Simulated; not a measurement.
The cost of calculations on CaI2

The system is a crystal of composition CaI2. A run at the r²SCAN level (6 atoms, 6×6×6 k mesh) took 37 s, on 2 threads of an Arm Neoverse V1. Every run below took under a minute.

Cell: 6 atoms, space group I4_1/amd, edges of 7.986 Å, angles of 133.7°, 133.7° and 67.5°, 43.61 Å³ per atom. Single points with forces, stress and bands on a path, run with an electronic-structure code. Settings: a 6×6×6 k mesh; no spin polarisation. Hardware for each run: 2 threads of an Arm Neoverse V1.

Method  Basis        Gap (eV)  Pressure (GPa)  Largest force (eV/Å)  Wall time
PBE     PAW, 420 eV  3.55      0.3             0.015                 18 s
r²SCAN  PAW, 500 eV  4.03      0.0             0.001                 37 s

No ratio is drawn from the two times, since the runs differ in settings.

The r²SCAN run was launched with:
    dft run input.yaml --threads 2 --pin off --max-ram 3686MiB --backend cpu --events-out ev --progress --plain --runs-dir out

Times are wall-clock times, each measured once on a host shared with other jobs, which makes it rough. The times of the program are those of a development build of December 2026. Gaps are read on the k mesh, which can miss the band edges. The results hold for the settings shown, and need not be converged.
